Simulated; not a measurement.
# The cost of calculations on AuAgO2

The system is a crystal of composition AuAgO2. A relaxation of cell and atoms at the r²SCAN+rVV10 level (8 atoms, 8×8×8 k mesh) needed 54 s, on 4 threads of an Arm Neoverse V1. Every run below took under a minute.

Starting cell: 8 atoms, space group I4_1/amd, edges of 5.749 Å, angles of 132°, 132° and 70.2°, 12.85 Å³ per atom. Relaxation of cell and atoms, computed with an electronic-structure code. Further output: fields on a grid. Settings: plane waves to 500 eV with PAW; an 8×8×8 k mesh; no spin polarisation. r²SCAN+rVV10 took 54 s on 4 threads of an Arm Neoverse V1. Result: relaxed volume 12.88 Å³/atom, no gap.

Starting cell: 8 atoms, space group I4_1/amd, edges of 6.030 Å, angles of 132.8°, 132.8° and 68.9°, 14.46 Å³ per atom. Relaxation of cell and atoms, computed with an electronic-structure code. Settings: plane waves to 420 eV with PAW; a 6×6×6 k mesh; no spin polarisation. PBEsol took 29 s on 4 threads of an Arm Neoverse V1. Result: relaxed volume 12.85 Å³/atom, no gap.

The r²SCAN+rVV10 run was launched with `dft run input.yaml --threads 4 --pin off --max-ram 4608MiB --backend cpu --events-out ev --progress --plain --runs-dir out`.

Times are wall-clock times, each measured once on a host shared with other jobs, which makes it rough. The program was a development build of December 2026, and later builds may differ in speed. The results hold for the settings shown, and need not be converged.
